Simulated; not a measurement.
C2H7NO2: results and run times by method

C2H7NO2 (SMILES NCOCO) has 12 atoms, and is taken here as neutral and with spin multiplicity 1. A run at the CCSD(T)/def2-TZVPP level (253 basis functions) needed 3.2 min, on 4 threads of an Arm Neoverse V2.

Neighbour distances include: C–O 1.38 to 1.41 Å, C–N 1.44 Å, O–H 0.96 Å, N–H 1.01 Å. Single points, run with an electronic-structure code. Each run used 4 threads of an Arm Neoverse V2.

Method     Basis                       Energy (hartree)  Correlation energy (hartree)  HOMO–LUMO gap (eV)  Dipole (D)  Wall time  Notes
PBE-D4     def2-TZVPP (253 functions)  −285.40024        –                             5.93                3.03        2.3 s      also forces
r²SCAN-D4  def2-TZVPP (253 functions)  −285.57254        –                             7.06                3.09        4.3 s      also forces
PBE0-D4    def2-TZVPP (253 functions)  −285.41258        –                             8.29                –           2.5 s
ωB97M-V    def2-TZVPP (253 functions)  −285.61638        –                             12.07               3.17        9.5 s      also forces
ωB97X-V    def2-TZVPP (253 functions)  −285.63544        –                             12.64               –           6.5 s
B2PLYP     def2-TZVPP (253 functions)  −285.51044        –                             –                   –           4.8 s      5 frozen orbitals
MP2        def2-QZVPP (495 functions)  −285.21222        −1.11292                      –                   –           24 s       5 frozen orbitals
CCSD(T)    def2-TZVPP (253 functions)  −285.19303        −1.10741                      –                   –           3.2 min    5 frozen orbitals

With matching settings and hardware, r²SCAN-D4/def2-TZVPP took about 1.9 times as long as PBE-D4/def2-TZVPP, and ωB97M-V/def2-TZVPP about 4.2 times. No ratio to PBE-D4/def2-TZVPP is drawn for the other higher levels, since the runs differ in settings.

The CCSD(T)/def2-TZVPP run was launched with:
    dft run in.yaml --threads 4 --pin off --events-out ev --progress --plain --max-ram 10444MiB

Each time is the wall time of a single run on a host shared with other jobs, which makes it rough. The times of the program are those of a development build of December 2026. Unless noted, its times include a search for a lower state from other starts. Results belong to these settings; their convergence is not shown here.
